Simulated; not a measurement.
# How long does CCSD(T) take for CH3NO2?

CH3NO2 has 7 atoms, and is taken here with a charge of +1 and with spin multiplicity 2. A run at the CCSD(T)/def2-TZVPP level (166 basis functions) finished in 2.2 min, on 2 threads of an Arm Neoverse V2. Every run below took under five minutes.

Neighbour distances: C–O 1.33 to 1.34 Å, C–N 1.26 Å, O–H 0.96 Å, N–H 1.01 Å. Single points, computed with an electronic-structure code. Settings: unrestricted. Each one ran with 2 threads of an Arm Neoverse V2.

| Method | Basis | Energy (hartree) | Correlation energy (hartree) | Wall time | Notes |
| --- | --- | --- | --- | --- | --- |
| PBE-D4 | def2-TZVPP (166 functions) | −244.58319 | – | 4.8 s |  |
| r²SCAN-D4 | def2-TZVPP (166 functions) | −244.72220 | – | 9.0 s |  |
| B3LYP-D4 | def2-TZVPP (166 functions) | −244.84299 | – | 7.5 s |  |
| PBE0-D4 | def2-TZVPP (166 functions) | −244.57623 | – | 7.0 s |  |
| ωB97M-V | def2-TZVPP (166 functions) | −244.76259 | – | 25 s |  |
| B2PLYP | def2-TZVPP (166 functions) | −244.66580 | – | 8.0 s | 4 frozen orbitals |
| MP2 | def2-QZVPP (318 functions) | −244.40900 | −0.84201 | 31 s | 4 frozen orbitals |
| CCSD(T) | def2-TZVPP (166 functions) | −244.39024 | −0.83413 | 2.2 min | 4 frozen orbitals |

No ratio to PBE-D4/def2-TZVPP is drawn for the higher levels, because of different settings or searches for a lower state.

The CCSD(T)/def2-TZVPP run was launched with `dft run in.yaml --threads 2 --pin off --events-out ev --progress --plain --max-ram 4352MiB`.

Each time is the wall time of a single run on a shared host, where other jobs can slow it. The program was a development build of December 2026, and later builds may differ in speed. Unless noted, its times include a search for a lower state from other starts. Results belong to these settings; their convergence is not shown here.
